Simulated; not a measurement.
# The cost of calculations on C2H6AlNS

C2H6AlNS (SMILES CN=C[S][AlH2]) has 11 atoms, and is taken here as neutral and with spin multiplicity 1. A run at the CCSD(T)/def2-TZVPP level (261 basis functions) took 2.4 min, on 4 threads of an Arm Neoverse V1. Every run below took under five minutes.

Neighbour distances include: Al–S 2.18 Å, C–S 1.81 Å, C–N 1.25 to 1.43 Å, Al–H 1.58 Å. Single points, computed with an electronic-structure code. Each run used 4 threads of an Arm Neoverse V1.

| Method | Basis | Energy (hartree) | Correlation energy (hartree) | HOMO–LUMO gap (eV) | Dipole (D) | Wall time | Notes |
| --- | --- | --- | --- | --- | --- | --- | --- |
| BLYP-D4 | def2-TZVPP (261 functions) | −775.23241 | – | 3.75 | – | 2.5 s |  |
| revPBE-D4 | def2-TZVPP (261 functions) | −775.13058 | – | 3.81 | – | 2.5 s |  |
| B97M-V | def2-TZVPP (261 functions) | −775.10523 | – | 4.32 | – | 11 s |  |
| r²SCAN-D4 | def2-TZVPP (261 functions) | −775.13368 | – | 4.32 | 0.96 | 5.5 s | also forces |
| HSE06-D4 | def2-TZVPP (261 functions) | −774.83501 | – | 5.05 | – | 3.8 s |  |
| PBE0-D4 | def2-TZVPP (261 functions) | −774.85649 | – | 5.81 | – | 3.6 s |  |
| ωB97X-V | def2-TZVPP (261 functions) | −775.12228 | – | 9.99 | – | 9.0 s |  |
| B2PLYP | def2-TZVPP (261 functions) | −774.90394 | – | – | – | 6.5 s | 13 frozen orbitals |
| MP2 | def2-QZVPP (491 functions) | −774.06811 | −0.84872 | – | – | 34 s | 13 frozen orbitals |
| RPA@PBE | def2-TZVPP (261 functions) | −774.46759 | −1.33654 | – | – | 7.5 s | 13 frozen orbitals |
| CCSD(T) | def2-TZVPP (261 functions) | −774.07309 | −0.87804 | – | – | 2.4 min | 13 frozen orbitals |

On like hardware and at like settings, B2PLYP/def2-TZVPP took about 2.6 times as long as BLYP-D4/def2-TZVPP, RPA@PBE/def2-TZVPP about 3.0 times and CCSD(T)/def2-TZVPP about 58 times. No ratio to BLYP-D4/def2-TZVPP is drawn for r²SCAN-D4/def2-TZVPP or MP2/def2-QZVPP, since the runs differ in settings.

The CCSD(T)/def2-TZVPP run was launched with `dft run in.yaml --threads 4 --pin off --events-out ev --progress --plain --max-ram 10444MiB`.

Each time is the wall time of a single run on a host shared with other jobs, which makes it rough. The times of the program are those of a development build of December 2026. Unless noted, its times include a search for a lower state from other starts. Results belong to these settings; their convergence is not shown here.
